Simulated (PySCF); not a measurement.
# How long does B3LYP take for SmF2?

SmF2 has 3 atoms, and is taken here as neutral and with spin multiplicity 1. A run at the B3LYP level (59 basis functions) took 1.6 s in PySCF, on 2 threads of an Arm Neoverse V1, building on an earlier run. Every run below took under ten seconds.

Neighbour distances: Sm–F 2.13 Å. Single points with forces, computed with PySCF 2.14.0. Settings: Sm lcecp-0-SVP with ECP52, F def2-SVP (59 functions); density fitting; 6 f electrons in the core, outside the multiplicity; started from an earlier run. Each one ran with 2 threads of an Arm Neoverse V1.
- r²SCAN: 2.2 s; energy −228.44093 hartree, HOMO–LUMO gap 4.93 eV, dipole 6.28 D
- B3LYP: 1.6 s; energy −228.52392 hartree, HOMO–LUMO gap 5.79 eV, dipole 6.29 D

No ratio is drawn from the two times, because of a start from an earlier run.

The B3LYP run was launched with `OMP_NUM_THREADS=2 python run.py`.

Each time is the wall time of a single run on a host shared with other jobs, which makes it rough. Results belong to these settings; their convergence is not shown here.
